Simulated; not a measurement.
# WSi2: results and run times by method

The system is a periodic cell of composition WSi2. A run at the r²SCAN level (36 atoms, 3×3×2 k mesh) took 24 s, on 8 threads of an Arm Neoverse N1. Every run below took under a minute.

Cell: 36 atoms, space group I4/mmm, edges of 9.097, 9.097 and 13.646 Å, angles of 138.4°, 138.4° and 60.3°, 13.67 Å³ per atom. Single points with forces and stress, run with an electronic-structure code. Settings: a 3×3×2 k mesh; no spin polarisation.

| Method | Basis | Gap (eV) | Pressure (GPa) | Largest force (eV/Å) | Wall time | Hardware |
| --- | --- | --- | --- | --- | --- | --- |
| LDA | PAW (an earlier set), 420 eV | none | −8.9 | 0.114 | 5.7 s | 1 × NVIDIA H100 + 2 threads, AMD EPYC 7R13 (Zen 3) |
| PBEsol | PAW (an earlier set), 420 eV | none | −5.2 | 0.044 | 4.6 s | 1 × NVIDIA H100 + 2 threads, AMD EPYC 7R13 (Zen 3) |
| r²SCAN | PAW (an earlier set), 500 eV | none | −4.5 | 0.086 | 24 s | 8 threads, Arm Neoverse N1 |
| r²SCAN | PAW (an earlier set), 500 eV | none | −4.5 | 0.086 | 8.5 s | 1 × NVIDIA H100 + 2 threads, AMD EPYC 7R13 (Zen 3) |

No ratio to LDA is drawn for r²SCAN (CPU) or r²SCAN (GPU), since the runs differ in hardware or settings.

The r²SCAN (CPU) run was launched with `dft run input.yaml --threads 8 --pin off --max-ram 18841MiB --backend cpu --events-out ev --progress --plain --runs-dir out`.

Times are wall-clock times, each measured once on a shared host, where other jobs can slow it. Other jobs may have used the GPU too. The program was a development build of December 2026, and later builds may differ in speed. The 3×3×2 mesh is coarse, and a denser one would cost more. Results belong to these settings; their convergence is not shown here.
